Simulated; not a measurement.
# Timings for Ga5H5: PBE, PBE-QIDH and more

Ga5H5 has 10 atoms, and is taken here with a charge of +1 and with spin multiplicity 2. A run at the PBE-QIDH/def2-TZVP level (270 basis functions) needed 53 s, on 4 threads of an Arm Neoverse V1, building on an earlier run. Every run below took under a minute.

Neighbour distances: Ga–Ga 2.42 to 2.78 Å, Ga–H 1.56 to 1.87 Å. Single points, run with an electronic-structure code. Settings: def2-TZVP (270 functions); unrestricted; no search from other starts. Each one ran with 4 threads of an Arm Neoverse V1.
- PBE-D4 (started from an earlier run): 11 s; energy −9625.59027 hartree
- PBE0-D4: 27 s; energy −9625.77001 hartree
- PBE-QIDH (45 frozen orbitals; started from an earlier run): 53 s; energy −9624.04416 hartree

No ratio to PBE-D4 is drawn for PBE0-D4 or PBE-QIDH, because of different settings or a start from an earlier run.

The PBE-QIDH run was launched with `dft run in.yaml --threads 4 --pin off --events-out ev --progress --plain --max-ram 4787MiB`.

Times are wall-clock times, each measured once on a shared host, where other jobs can slow it. The program was a development build of December 2026, and later builds may differ in speed. Results belong to these settings; their convergence is not shown here.
